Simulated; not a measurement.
# C7H17P: results and run times by method

C7H17P (SMILES CC(C)P(C)C(C)C) has 25 atoms, and is taken here as neutral and with spin multiplicity 1. A run at the CCSD(T)/def2-TZVPP level (497 basis functions) finished in 71 s, on one NVIDIA H100 GPU and 4 threads of an AMD EPYC 7R13 (Zen 3).

Neighbour distances: C–P 1.84 to 1.87 Å, C–C 1.52 Å, C–H 1.09 to 1.10 Å. Single points, run with an electronic-structure code. Each run used one NVIDIA H100 GPU and 4 threads of an AMD EPYC 7R13 (Zen 3).

| Method | Basis | Energy (hartree) | Correlation energy (hartree) | HOMO–LUMO gap (eV) | Dipole (D) | Wall time | Notes |
| --- | --- | --- | --- | --- | --- | --- | --- |
| LDA | def2-TZVPP (497 functions) | −614.54710 | – | 5.13 | – | 2.4 s |  |
| BLYP-D4 | def2-TZVPP (497 functions) | −618.31744 | – | 5.21 | – | 3.0 s |  |
| B97M-V | def2-TZVPP (497 functions) | −618.38453 | – | 5.67 | – | 6.5 s |  |
| r²SCAN-D4 | def2-TZVPP (497 functions) | −618.25953 | – | 5.85 | 1.35 | 5.0 s | also forces |
| HSE06-D4 | def2-TZVPP (497 functions) | −617.97445 | – | 6.42 | – | 3.1 s |  |
| PBE0-D4 | def2-TZVPP (497 functions) | −618.00118 | – | 7.19 | – | 2.3 s |  |
| r²SCAN0-D4 | def2-TZVPP (497 functions) | −618.23868 | – | 7.60 | – | 3.2 s |  |
| B2PLYP | def2-TZVPP (497 functions) | −618.05560 | – | – | – | 4.8 s | 12 frozen orbitals |
| MP2 | def2-QZVPP (979 functions) | −617.34322 | −1.49535 | – | – | 15 s | 12 frozen orbitals |
| RPA@PBE | def2-TZVPP (497 functions) | −618.12924 | −2.38603 | – | – | 6.5 s | 12 frozen orbitals |
| CCSD(T) | def2-TZVPP (497 functions) | −617.38484 | −1.55993 | – | – | 71 s | 12 frozen orbitals |

No ratio to LDA/def2-TZVPP is drawn for the higher levels, because of different settings or a GPU on a shared host.

The CCSD(T)/def2-TZVPP run was launched with `dft run in.yaml --threads 4 --pin off --events-out ev --progress --plain --max-ram 46080MiB --backend cuda --devices 0, --max-vram 37GiB`.

Times are wall-clock times, each measured once on a shared host, where other jobs can slow it. Other jobs may have used the GPU too. The times of the program are those of a development build of December 2026. Unless noted, its times include a search for a lower state from other starts. Results belong to these settings; their convergence is not shown here.
